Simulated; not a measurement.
# CH5AlO: results and run times by method

CH5AlO has 8 atoms, and is taken here with a charge of +1 and with spin multiplicity 2. A run at the CCSD(T)/def2-TZVPP level (174 basis functions) finished in 1.7 min, on 2 threads of an Arm Neoverse V2. Every run below took under five minutes.

Neighbour distances include: Al–O 1.96 Å, Al–C 1.95 Å, C–O 1.52 Å, Al–H 1.58 to 1.59 Å. Single points, computed with an electronic-structure code. Settings: unrestricted. Each one ran with 2 threads of an Arm Neoverse V2.

| Method | Basis | Energy (hartree) | Correlation energy (hartree) | Wall time | Notes |
| --- | --- | --- | --- | --- | --- |
| PBE-D4 | def2-TZVPP (174 functions) | −358.16864 | – | 7.5 s |  |
| r²SCAN-D4 | def2-TZVPP (174 functions) | −358.35078 | – | 16 s |  |
| B3LYP-D4 | def2-TZVPP (174 functions) | −358.47101 | – | 6.0 s |  |
| PBE0-D4 | def2-TZVPP (174 functions) | −358.19081 | – | 6.5 s |  |
| ωB97M-V | def2-TZVPP (174 functions) | −358.36127 | – | 28 s |  |
| B2PLYP | def2-TZVPP (174 functions) | −358.22793 | – | 11 s | 7 frozen orbitals |
| MP2 | def2-QZVPP (334 functions) | −357.77248 | −0.49979 | 1.7 min | 7 frozen orbitals |
| CCSD(T) | def2-TZVPP (174 functions) | −357.77725 | −0.51786 | 1.7 min | 7 frozen orbitals |

No ratio to PBE-D4/def2-TZVPP is drawn for the higher levels, because of different settings or searches for a lower state.

The CCSD(T)/def2-TZVPP run was launched with `dft run in.yaml --threads 2 --pin off --events-out ev --progress --plain --max-ram 4352MiB`.

Times are wall-clock times, each measured once on a host shared with other jobs, which makes it rough. The program was a development build of December 2026, and later builds may differ in speed. Unless noted, its times include a search for a lower state from other starts. Results belong to these settings; their convergence is not shown here.
